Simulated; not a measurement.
# How long does CCSD(T) take for H3OCl?

H3OCl (SMILES Cl.O) has 5 atoms, and is taken here as neutral and with spin multiplicity 1. A run at the CCSD(T)/def2-TZVPPD level (142 basis functions) finished in 7.0 s, on 2 threads of an Intel Xeon Platinum 8175M (Skylake). Every run below took under ten seconds.

Neighbour distances: Cl–H 1.30 Å, O–H 0.96 Å. No bond of normal length joins H2O and HCl, which come within 1.81 Å. Single points, computed with an electronic-structure code. Hardware for each run: 2 threads of an Intel Xeon Platinum 8175M (Skylake).

| Method | Basis | Energy (hartree) | Correlation energy (hartree) | HOMO–LUMO gap (eV) | Wall time | Notes |
| --- | --- | --- | --- | --- | --- | --- |
| BLYP-D4 | def2-TZVPPD (142 functions) | −537.27840 | – | – | 1.1 s |  |
| PBE-D4 | def2-TZVPPD (142 functions) | −537.02352 | – | – | 0.90 s |  |
| B97M-V | def2-TZVPPD (142 functions) | −537.14742 | – | – | 2.8 s |  |
| r²SCAN-D4 | def2-TZVPPD (142 functions) | −537.22251 | – | – | 1.6 s |  |
| HF | STO-3G (17 functions) | −530.11612 | – | – | 0.10 s |  |
| B3LYP-D4 | def2-TZVPPD (142 functions) | −537.31701 | – | – | 1.4 s |  |
| HSE06-D4 | def2-TZVPPD (142 functions) | −537.04871 | – | – | 1.4 s |  |
| PBE0-D4 | def2-TZVPPD (142 functions) | −537.06025 | – | 8.19 | 1.2 s |  |
| B2PLYP | def2-TZVPPD (142 functions) | −537.11386 | – | – | 2.1 s | 6 frozen orbitals |
| MP2 | def2-QZVPPD (244 functions) | −536.69533 | −0.51196 | – | 4.5 s | 6 frozen orbitals |
| CCSD(T) | def2-TZVPPD (142 functions) | −536.68250 | −0.51462 | – | 7.0 s | 6 frozen orbitals |

On like hardware and at like settings, PBE0-D4/def2-TZVPPD took about 1.1 times as long as BLYP-D4/def2-TZVPPD, B2PLYP/def2-TZVPPD about 1.9 times and CCSD(T)/def2-TZVPPD about 6.4 times. No ratio to BLYP-D4/def2-TZVPPD is drawn for MP2/def2-QZVPPD, since the runs differ in settings.

The CCSD(T)/def2-TZVPPD run was launched with `dft run in.yaml --threads 2 --pin off --events-out ev --progress --plain --max-ram 5222MiB`.

Times are wall-clock times, each measured once on a host shared with other jobs, which makes it rough. The times of the program are those of a development build of December 2026. Unless noted, its times include a search for a lower state from other starts. The results hold for the settings shown, and need not be converged.
